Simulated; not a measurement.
CH3ClMoS2: results and run times by method

CH3ClMoS2 has 8 atoms, and is taken here with a charge of +1 and with spin multiplicity 2. A run at the CCSD(T)/def2-TZVPP level (255 basis functions) took 35 s, on one NVIDIA H100 GPU and 2 threads of an AMD EPYC 7R13 (Zen 3). Every run below took under five minutes.

Neighbour distances: Mo–Cl 2.24 Å, Mo–S 2.09 Å, Mo–C 2.08 Å, C–H 1.09 Å. Single points, run with an electronic-structure code. Settings: unrestricted; core potential.

Method     Basis                       Energy (hartree)  Correlation energy (hartree)  Wall time  Hardware                                            Notes
PBE-D4     def2-TZVPP (255 functions)  −1364.05768       –                             20 s       2 threads, AMD EPYC 7R13 (Zen 3)
r²SCAN-D4  def2-TZVPP (255 functions)  −1364.52396       –                             35 s       2 threads, AMD EPYC 7R13 (Zen 3)
B3LYP-D4   def2-TZVPP (255 functions)  −1364.66473       –                             26 s       2 threads, AMD EPYC 7R13 (Zen 3)
PBE0-D4    def2-TZVPP (255 functions)  −1364.08786       –                             25 s       2 threads, AMD EPYC 7R13 (Zen 3)
ωB97M-V    def2-TZVPP (255 functions)  −1364.36823       –                             78 s       2 threads, AMD EPYC 7R13 (Zen 3)
B2PLYP     def2-TZVPP (255 functions)  −1364.07792       –                             45 s       2 threads, AMD EPYC 7R13 (Zen 3)                    16 frozen orbitals
MP2        def2-QZVPP (438 functions)  −1362.91974       −1.33892                      39 s       1 × NVIDIA H100 + 2 threads, AMD EPYC 7R13 (Zen 3)  16 frozen orbitals
CCSD(T)    def2-TZVPP (255 functions)  −1362.87691       −1.33833                      35 s       1 × NVIDIA H100 + 2 threads, AMD EPYC 7R13 (Zen 3)  16 frozen orbitals

No ratio to PBE-D4/def2-TZVPP is drawn for the higher levels, because of different hardware or settings or searches for a lower state. ⟨S²⟩ of the unrestricted determinant reaches 1.49, against 0.75 for a pure spin state. The T1 diagnostic reaches 0.048, so coupled cluster is less dependable here than usual.

The CCSD(T)/def2-TZVPP run was launched with:
    dft run in.yaml --threads 2 --pin off --events-out ev --progress --plain --max-ram 32768MiB --backend cuda --devices 0, --max-vram 18GiB

Each time is the wall time of a single run on a shared host, where other jobs can slow it. Other jobs may have used the GPU too. The times of the program are those of a development build of December 2026. Unless noted, its times include a search for a lower state from other starts. Results belong to these settings; their convergence is not shown here.
